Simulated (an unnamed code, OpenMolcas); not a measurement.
# How long does CCSD(T) take for CH6FNSi?

CH6FNSi has 10 atoms, and is taken here with a charge of +1 and with spin multiplicity 2. A run at the CCSD(T)/def2-TZVPP level (219 basis functions) needed 15 s in the unnamed code, on one NVIDIA H100 GPU and 2 threads of an AMD EPYC 7R13 (Zen 3).

Neighbour distances include: Si–F 1.61 Å, Si–N 1.69 Å, C–N 1.45 Å, Si–H 1.48 Å. Single points, computed with the unnamed code. Settings: unrestricted.

| Method | Basis | Energy (hartree) | Correlation energy (hartree) | Wall time | Hardware | Notes |
| --- | --- | --- | --- | --- | --- | --- |
| PBE | cc-pVDZ (90 functions) | −485.14685 | – | 15 s | 1 thread, Arm Neoverse V2 |  |
| SVWN5 | cc-pVDZ (90 functions) | −482.87061 | – | 9.0 s | 1 thread, Arm Neoverse V2 |  |
| r²SCAN | cc-pVDZ (90 functions) | −485.40068 | – | 29 s | 1 thread, Arm Neoverse V2 |  |
| HF | cc-pVDZ (90 functions) | −483.95127 | – | 5.1 s | 1 thread, Arm Neoverse V2 |  |
| B3LYP | cc-pVDZ (90 functions) | −485.54334 | – | 18 s | 1 thread, Arm Neoverse V2 |  |
| PBE0 | cc-pVDZ (90 functions) | −485.19097 | – | 19 s | 1 thread, Arm Neoverse V2 |  |
| ωB97M-V | cc-pVDZ (90 functions) | −485.41995 | – | 2.4 min | 1 thread, Arm Neoverse V2 |  |
| B2PLYP | cc-pVDZ (90 functions) | −485.21742 | – | 23 s | 1 thread, Arm Neoverse V2 | 8 frozen orbitals |
| MP2 | cc-pVDZ (90 functions) | −484.50972 | −0.55845 | 5.4 s | 1 thread, Arm Neoverse V2 | 8 frozen orbitals |
| RPA@PBE | cc-pVDZ (90 functions) | −484.84248 | −0.94942 | 29 s | 1 thread, Arm Neoverse V2 | 8 frozen orbitals |
| CCSD(T) | cc-pVDZ (90 functions) | −484.57337 | −0.62210 | 1.9 min | 1 thread, Arm Neoverse V2 | 8 frozen orbitals |
| CCSD(T) | def2-TZVPP (219 functions) | −484.83681 | −0.77761 | 15 s | 1 × NVIDIA H100 + 2 threads, AMD EPYC 7R13 (Zen 3) | 8 frozen orbitals |

No ratio to PBE/cc-pVDZ is drawn for the higher levels, because of different hardware or settings or searches for a lower state. MP2/cc-pVDZ gives 90 % of the correlation energy of CCSD(T)/cc-pVDZ. A busy host probably lengthened the run of CCSD(T)/def2-TZVPP.

The geometry is the same as above. Single points, computed with OpenMolcas 26.06. Settings: cc-pVDZ (90 functions). Each run used 1 thread of an AMD EPYC 7R43 (Zen 3).

| Method | Energy (hartree) | Notes |
| --- | --- | --- |
| PBE | −485.14685 | unrestricted |
| r²SCAN | −485.40069 | unrestricted |
| HF | −483.95127 | unrestricted |
| B3LYP | −485.54334 | unrestricted |
| CCSD(T) | −484.57337 | 8 frozen orbitals; restricted open-shell |

The CCSD(T)/def2-TZVPP run was launched with `dft run in.yaml --threads 2 --pin off --events-out ev --progress --plain --max-ram 32768MiB --backend cuda --devices 0, --max-vram 18GiB`.

Each time is the wall time of a single run on a host shared with other jobs, which makes it rough. Other jobs may have used the GPU too. The times of the unnamed code are those of a development build of December 2026. Unless noted, its times include a search for a lower state from other starts. Results belong to these settings; their convergence is not shown here.
